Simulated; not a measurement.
# Timings for AlH2OCl3: r²SCAN and BHLYP

AlH2OCl3 has 7 atoms, and is taken here as neutral and with spin multiplicity 1. A geometry optimisation at the BHLYP/def2-SVP level (96 basis functions) took 30 s, on 2 threads of an Arm Neoverse V1. Every run below took under a minute.

Neighbour distances at the start: Al–Cl 2.07 to 2.08 Å, Al–O 1.74 Å, Cl–H 1.33 Å, O–H 0.95 Å. No bond of normal length joins AlHOCl2 and HCl, which come within 2.21 Å. Geometry optimisation, computed with an electronic-structure code. Settings: def2-SVP (96 functions). BHLYP took 30 s on 2 threads of an Arm Neoverse V1. Result: energy −1699.06824 hartree, dipole 3.20 D.

Neighbour distances at the start: Al–Cl 2.08 to 2.09 Å, Al–O 1.80 Å, Cl–H 1.31 Å, O–H 0.97 Å. No bond of normal length joins AlHOCl2 and HCl, which come within 2.27 Å. Geometry optimisation, run with an electronic-structure code. Settings: def2-SVP (96 functions). r²SCAN took 45 s on 2 threads of an Intel Xeon at 2.8 GHz (Skylake/Cascade Lake). Result: energy −1699.00188 hartree, dipole 5.32 D.

The BHLYP run was launched with `dft run input.yaml --threads 2 --pin off --max-ram 3072MiB --backend cpu --events-out ev --progress --plain --runs-dir out`.

Each time is the wall time of a single run on a shared host, where other jobs can slow it. The program was a development build of December 2026, and later builds may differ in speed. Unless noted, its times include a search for a lower state from other starts. The results hold for the settings shown, and need not be converged.
